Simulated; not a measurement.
# The cost of calculations on C2H7ClOSi

C2H7ClOSi (SMILES COC([SiH3])Cl) has 12 atoms, and is taken here as neutral and with spin multiplicity 1. A run at the CCSD(T)/def2-TZVPP level (275 basis functions) needed 3.6 min, on 4 threads of an Arm Neoverse V1. Every run below took under five minutes.

Neighbour distances include: C–Cl 1.84 Å, Si–C 1.90 Å, C–O 1.37 to 1.41 Å, Si–H 1.48 to 1.49 Å. Single points, run with an electronic-structure code. Each run used 4 threads of an Arm Neoverse V1.

| Method | Basis | Energy (hartree) | Correlation energy (hartree) | HOMO–LUMO gap (eV) | Dipole (D) | Wall time | Notes |
| --- | --- | --- | --- | --- | --- | --- | --- |
| LDA | def2-TZVPP (275 functions) | −901.45450 | – | 5.73 | – | 1.6 s |  |
| revPBE-D4 | def2-TZVPP (275 functions) | −905.23690 | – | 5.87 | – | 2.5 s |  |
| B97M-V | def2-TZVPP (275 functions) | −905.18527 | – | 6.45 | – | 12 s |  |
| r²SCAN-D4 | def2-TZVPP (275 functions) | −905.26037 | – | 6.41 | 1.99 | 6.0 s | also forces |
| HSE06-D4 | def2-TZVPP (275 functions) | −904.93384 | – | 7.36 | – | 4.0 s |  |
| PBE0-D4 | def2-TZVPP (275 functions) | −904.95713 | – | 8.14 | – | 3.8 s |  |
| r²SCANh-D4 | def2-TZVPP (275 functions) | −905.24948 | – | 7.27 | – | 6.5 s |  |
| B2PLYP | def2-TZVPP (275 functions) | −905.02515 | – | – | – | 7.0 s | 13 frozen orbitals |
| MP2 | aug-pcseg-2 (399 functions) | −904.05831 | −0.89738 | – | – | 39 s | 13 frozen orbitals; also forces |
| RPA@PBE | def2-TZVPP (275 functions) | −904.61654 | −1.51562 | – | – | 6.0 s | 13 frozen orbitals |
| CCSD(T) | def2-TZVPP (275 functions) | −904.16378 | −0.99647 | – | – | 3.6 min | 13 frozen orbitals |

At the same numerical settings on the same kind of machine, B2PLYP/def2-TZVPP took about 4.4 times as long as LDA/def2-TZVPP, RPA@PBE/def2-TZVPP about 3.7 times and CCSD(T)/def2-TZVPP about 130 times. No ratio to LDA/def2-TZVPP is drawn for r²SCAN-D4/def2-TZVPP or MP2/aug-pcseg-2, since the runs differ in settings.

The CCSD(T)/def2-TZVPP run was launched with `dft run in.yaml --threads 4 --pin off --events-out ev --progress --plain --max-ram 10444MiB`.

Each time is the wall time of a single run on a host shared with other jobs, which makes it rough. The times of the program are those of a development build of December 2026. Unless noted, its times include a search for a lower state from other starts. The results hold for the settings shown, and need not be converged.
